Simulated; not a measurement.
# How long does G₀W₀@HSE06 take for ZrS3?

The system is a crystal of composition ZrS3. A run at the G₀W₀@HSE06 level (8 atoms, 4×4×2 k mesh) needed 2.0 min, on one NVIDIA H100 GPU and 2 threads of an AMD EPYC 7R13 (Zen 3).

Cell: 8 atoms, space group P2_1/m, edges of 5.178, 3.652 and 9.198 Å, angles of 90°, 97.4° and 90°, 21.56 Å³ per atom. Single points, run with an electronic-structure code. Settings: no spin polarisation.

| Method | Basis | k mesh | Gap (eV) | Pressure (GPa) | Largest force (eV/Å) | Wall time | Hardware | Notes |
| --- | --- | --- | --- | --- | --- | --- | --- | --- |
| PBE | PAW, 420 eV | 4×4×2 shifted | 1.89 | 0.9 | 0.370 | 2.6 s | 2 threads, Intel Xeon at 2.7 GHz | also forces and stress |
| r²SCAN | PAW, 500 eV | 4×6×2 | 1.50 | 0.2 | 0.114 | 10 s | 2 threads, Arm Neoverse V2 | also forces and stress |
| HSE06 | PAW, 420 eV | 4×6×2 | 2.02 | −0.9 | 0.190 | 93 s | 1 × NVIDIA H100 + 2 threads, AMD EPYC 7R13 (Zen 3) | also forces, stress, bands on a path and fields on a grid |
| PBE0 | PAW, 420 eV | 4×6×2 | 2.72 | −1.0 | 0.198 | 88 s | 1 × NVIDIA H100 + 2 threads, AMD EPYC 7R13 (Zen 3) | also forces, stress and bands on a path |
| G₀W₀@HSE06 | PAW, 420 eV | 4×4×2 | 2.38 | – | – | 2.0 min | 1 × NVIDIA H100 + 2 threads, AMD EPYC 7R13 (Zen 3) | 391 empty bands; screening to 100 eV; contour deformation |
| G₀W₀@PBEsol | PAW, 420 eV | 4×4×2 | 2.11 | – | – | 47 s | 1 × NVIDIA H100 + 2 threads, AMD EPYC 7R13 (Zen 3) | 868 empty bands; screening to 170 eV; contour deformation |

No ratio to PBE is drawn for the higher levels, since the runs differ in hardware and settings. The 2.38 eV of G₀W₀@HSE06 is a quasiparticle gap; its starting point has 2.01 eV.

The starting cell is the same as above. Relaxations of cell and atoms, computed with an electronic-structure code. Settings: a 6×8×4 k mesh; no spin polarisation. Hardware for each run: 2 threads of an Intel Xeon at 2.5 GHz (Skylake/Cascade Lake).

| Method | Basis | Relaxed volume (Å³/atom) | Gap (eV) | Wall time |
| --- | --- | --- | --- | --- |
| PBE | PAW, 420 eV | 23.20 | 1.14 | 5.4 min |
| r²SCAN | PAW, 500 eV | 21.69 | 1.50 | 4.9 min |

No ratio is drawn from the two times, since the runs differ in settings.

The r²SCAN (relaxation) run was launched with `dft run input.yaml --threads 2 --pin off --max-ram 5120MiB --backend cpu --events-out ev --progress --plain --runs-dir out`.

Each time is the wall time of a single run on a shared host, where other jobs can slow it. Other jobs may have used the GPU too. The times of the program are those of a development build of December 2026. Gaps are read on the k mesh, which can miss the band edges. Results belong to these settings; their convergence is not shown here.
